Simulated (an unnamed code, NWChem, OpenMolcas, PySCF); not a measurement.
Timings for C5H9NO: PBE and more

C5H9NO (SMILES CN1CCCC1=O) has 16 atoms, and is taken here as neutral and with spin multiplicity 3, which need not be its ground state.

Neighbour distances: C–O 1.21 Å, C–N 1.36 to 1.44 Å, C–C 1.52 to 1.53 Å, C–H 1.09 to 1.10 Å. Single points, run with PySCF 2.14.0. Settings: 6-31G* (116 functions); unrestricted. Each run used 1 thread of an Arm Neoverse V1.

Method  Energy (hartree)  Dipole (D)  Wall time
BLYP    −325.60057        3.80        2.3 min
PBE     −325.33954        3.89        2.2 min
M06-L   −325.69973        3.96        5.6 min
r²SCAN  −325.55863        3.94        5.6 min
B3LYP   −325.74521        3.79        3.5 min
PBE0    −325.37298        3.81        3.6 min
ωB97X   −325.65965        3.22        6.3 min

With matching settings and hardware, r²SCAN took about 2.5 times as long as PBE. No ratio to PBE is drawn for B3LYP, PBE0 or ωB97X, because of possibly different loads on the hosts.

The geometry is the same as above. Single points, computed with NWChem 7.3.0. Settings: 6-31G* (116 functions); unrestricted. Hardware for each run: 1 thread of an Intel Xeon 6975P-C (Granite Rapids).

Method  Energy (hartree)  Correlation energy (hartree)  Dipole (D)  Notes
PBE0    −325.37298        –                             3.81
MP2     −324.65100        −0.91228                      –           7 frozen orbitals

The geometry is the same as above. Single points, run with OpenMolcas 26.06. Settings: 6-31G* (116 functions); unrestricted. Each one ran with 1 thread of an Intel Xeon Platinum 8259CL (Cascade Lake).

Method  Energy (hartree)  Dipole (D)
PBE     −325.33954        3.89
r²SCAN  −325.55862        3.93
HF      −323.73871        1.72

Neighbour distances: C–O 1.21 Å, C–N 1.36 to 1.44 Å, C–C 1.52 to 1.53 Å, C–H 1.09 to 1.10 Å. Single point with forces, computed with the unnamed code. Settings: def2-TZVPP (343 functions); restricted open-shell. ωB97 result: energy −325.81088 hartree, dipole 2.48 D.

The ωB97/def2-TZVPP run was launched with:
    dft run in.yaml --threads 2 --pin off --events-out ev --progress --plain --max-ram 22528MiB --backend cuda --devices 0, --max-vram 18GiB

Times are wall-clock times, each measured once on a shared host, where other jobs can slow it. The results hold for the settings shown, and need not be converged.
